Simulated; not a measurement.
# What HF and r²SCAN cost for CH8BN2

CH8BN2 (SMILES [BH3-][NH2+]C[NH]) has 12 atoms, and is taken here as neutral and with spin multiplicity 2. A run at the r²SCAN-D4/def2-SVP level (96 basis functions) needed 3.0 s, on 2 threads of an Arm Neoverse V1. Every run below took under ten seconds.

Neighbour distances include: C–N 1.40 to 1.50 Å, B–N 1.64 Å, N–H 1.02 Å, C–H 1.09 to 1.11 Å. Single points, run with an electronic-structure code. Settings: unrestricted. Each run used 2 threads of an Arm Neoverse V1.
- r²SCAN-D4 (def2-SVP, 96 functions; no search from other starts): 3.0 s; energy −176.94378 hartree
- HF (STO-3G, 28 functions): 0.14 s; energy −173.84121 hartree

No cost ratio is given, since the runs differ in settings.

The r²SCAN-D4/def2-SVP run was launched with `dft run input.yaml --threads 2 --pin off --max-ram 4350MiB --events-out events.jsonl --progress --plain --runs-dir runs`.

Each time is the wall time of a single run on a host shared with other jobs, which makes it rough. The program was a development build of December 2026, and later builds may differ in speed. Unless noted, its times include a search for a lower state from other starts. Results belong to these settings; their convergence is not shown here.
